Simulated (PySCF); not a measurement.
# C2H4LiO3S: results and run times by method

C2H4LiO3S has 11 atoms, and is taken here with a charge of +1 and with spin multiplicity 1. A run at the B3LYP-D3(BJ)/def2-TZVP level (230 basis functions) finished in 9.5 s in PySCF, on 1 thread of an AMD EPYC 7B13 (Zen 3). Every run below took under a minute.

Neighbour distances include: S–O 1.50 to 1.63 Å, C–O 1.44 Å, C–C 1.52 Å, Li–O 1.73 Å. Single points, computed with PySCF 2.14.0 (with in-house routines). Settings: def2-TZVP (230 functions); density fitting. Hardware for each run: 1 thread of an AMD EPYC 7B13 (Zen 3).
- B3LYP-D3(BJ): 9.5 s; energy −709.98625 hartree, HOMO–LUMO gap 7.46 eV
- LC-ωPBE: 25 s; energy −709.63716 hartree, HOMO–LUMO gap 12.08 eV
- PBE0-D3(BJ): 9.6 s; energy −709.47110 hartree, HOMO–LUMO gap 8.00 eV

Each time is the wall time of a single run on a host shared with other jobs, which makes it rough. The results hold for the settings shown, and need not be converged.
